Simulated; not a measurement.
# How long does CCSD(T) take for C3H9LiSi?

C3H9LiSi (SMILES [Li][SiH2]C(C)C) has 14 atoms, and is taken here as neutral and with spin multiplicity 1. A run at the CCSD(T)/def2-SVP level (114 basis functions) finished in 18 s, on 2 threads of an Intel Xeon at 2.5 GHz (Skylake/Cascade Lake). Every run below took under a minute.

Neighbour distances include: Si–C 1.94 Å, Li–Si 2.47 Å, C–C 1.53 Å, Si–H 1.51 to 1.52 Å. Single points, run with an electronic-structure code. Each one ran with 2 threads of an Intel Xeon at 2.5 GHz (Skylake/Cascade Lake).

| Method | Basis | Energy (hartree) | Correlation energy (hartree) | Wall time | Notes |
| --- | --- | --- | --- | --- | --- |
| MP2 | def2-TZVPP (280 functions) | −415.96342 | −0.70768 | 16 s | 8 frozen orbitals |
| CCSD(T) | def2-SVP (114 functions) | −415.65720 | −0.63561 | 18 s | 8 frozen orbitals |

No ratio is drawn from the two times, since the runs differ in settings.

Another geometry was used too. Neighbour distances include: Si–C 1.93 Å, Li–Si 2.43 Å, C–C 1.52 Å, Si–H 1.49 Å. Single point, computed with an electronic-structure code. Settings: def2-SVP (114 functions); no search from other starts. r²SCAN-D4 took 5.1 s on 2 threads of an Intel Xeon at 2.5 GHz (Skylake/Cascade Lake). Result: energy −416.42783 hartree.

The CCSD(T)/def2-SVP run was launched with `dft run input.yaml --threads 2 --pin off --max-ram 4350MiB --events-out events.jsonl --progress --plain --runs-dir runs`.

Times are wall-clock times, each measured once on a shared host, where other jobs can slow it. The times of the program are those of a development build of December 2026. Unless noted, its times include a search for a lower state from other starts. Results belong to these settings; their convergence is not shown here.
